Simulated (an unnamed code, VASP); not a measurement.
# What PBE and HSE06 cost for SnGeSe2

The system is a crystal of composition SnGeSe2. A run at the HSE06 level (4 atoms, 4×4×2 k mesh) took 26 min in VASP, with 1 MPI rank on an AMD EPYC (Zen 5).

Cell: 4 atoms, space group P4/mmm, edges of 4.118, 4.118 and 5.842 Å, angles of 90°, 24.77 Å³ per atom. Single points with forces and stress, computed with VASP 6.6.1. Settings: no spin polarisation. Hardware for each run: 1 MPI rank on an AMD EPYC (Zen 5).
- PBE (plane waves to 500 eV with PAW (Ge_d, Se, Sn_d); 6×6×4 mesh): 45 s; gap 0.04 eV, pressure 1.2 GPa
- r²SCAN (plane waves to 550 eV with PAW (Ge_d, Se, Sn_d); 6×6×4 mesh): 3.2 min; gap 0.04 eV, pressure 0.0 GPa
- HSE06 (plane waves to 410 eV with PAW (Ge_d, Se, Sn_d); 4×4×2 mesh; also fields on a grid): 26 min; gap 0.09 eV, pressure −0.1 GPa

No ratio to PBE is drawn for r²SCAN or HSE06, since the runs differ in settings. The times of r²SCAN and HSE06 include a first step with PBE, which took 46 s and 16 s.

Starting cell: 4 atoms, space group P4/mmm, edges of 4.147, 4.147 and 5.888 Å, angles of 90°, 25.31 Å³ per atom. Relaxation of cell and atoms, run with the unnamed code. Further output: fields on a grid. Settings: plane waves to 500 eV with PAW; a 6×6×4 k mesh; no spin polarisation; r²SCAN. Result: relaxed volume 24.77 Å³/atom, gap 0.04 eV.

Each step of the HSE06 run was launched with `mpirun -np 1 vasp_std > vasp.out`.

Times are wall-clock times, each measured once on a shared host, where other jobs can slow it. The unnamed code was a development build of December 2026. Gaps are read on the k mesh, which can miss the band edges. Results belong to these settings; their convergence is not shown here.
